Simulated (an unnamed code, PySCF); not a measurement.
# What r²SCAN cost for C5H8

C5H8 (SMILES C[C+]=[C]CC) has 13 atoms, and is taken here with a charge of +1 and with spin multiplicity 2.

Neighbour distances: C–C 1.23 to 1.51 Å, C–H 1.09 to 1.11 Å. Single points, computed with the unnamed code. Settings: unrestricted. Each run used 2 threads of an Arm Neoverse V1.
- r²SCAN-D4 (def2-SVP, 110 functions; no search from other starts): 4.2 s; energy −194.68601 hartree
- HF (STO-3G, 33 functions): 0.42 s; energy −191.34958 hartree

No ratio is drawn from the two times, since the runs differ in settings.

Another geometry was used too. Neighbour distances: C–C 1.21 to 1.53 Å, C–H 1.10 Å. Single point, computed with PySCF 2.14.0 (with in-house routines). Settings: ma-def2-TZVP (223 functions); unrestricted; density fitting. ωB97X-D3(BJ) result: energy −195.11868 hartree.

The r²SCAN-D4/def2-SVP run was launched with `dft run input.yaml --threads 2 --pin off --max-ram 4350MiB --events-out events.jsonl --progress --plain --runs-dir runs`.

Times are wall-clock times, each measured once on a host shared with other jobs, which makes it rough. The unnamed code was a development build of December 2026, and later builds may differ in speed. Unless noted, its times include a search for a lower state from other starts. Results belong to these settings; their convergence is not shown here.
